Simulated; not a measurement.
# TaNH2ClF3: results and run times by method

TaNH2ClF3 has 8 atoms, and is taken here as neutral and with spin multiplicity 1. A geometry optimisation at the PBE0/def2-SVP level (116 basis functions) took 32 s, on 2 threads of an Arm Neoverse V2. Every run below took under a minute.

Neighbour distances at the start: Ta–Cl 2.47 Å, Ta–F 1.93 Å, Ta–N 2.16 Å, N–H 1.06 Å. Geometry optimisations, run with an electronic-structure code. Settings: def2-SVP (116 functions); core potential.
- PBE: 14 s on 4 threads of an AMD EPYC 7R43 (Zen 3); energy −872.10648 hartree, dipole 2.63 D
- PBE0: 32 s on 2 threads of an Arm Neoverse V2; energy −872.08444 hartree, dipole 2.71 D

No cost ratio is given, since the runs differ in hardware.

The PBE0 run was launched with `dft run input.yaml --threads 2 --pin off --max-ram 3072MiB --backend cpu --events-out ev --progress --plain --runs-dir out`.

Each time is the wall time of a single run on a host shared with other jobs, which makes it rough. The program was a development build of December 2026, and later builds may differ in speed. Unless noted, its times include a search for a lower state from other starts. The results hold for the settings shown, and need not be converged.
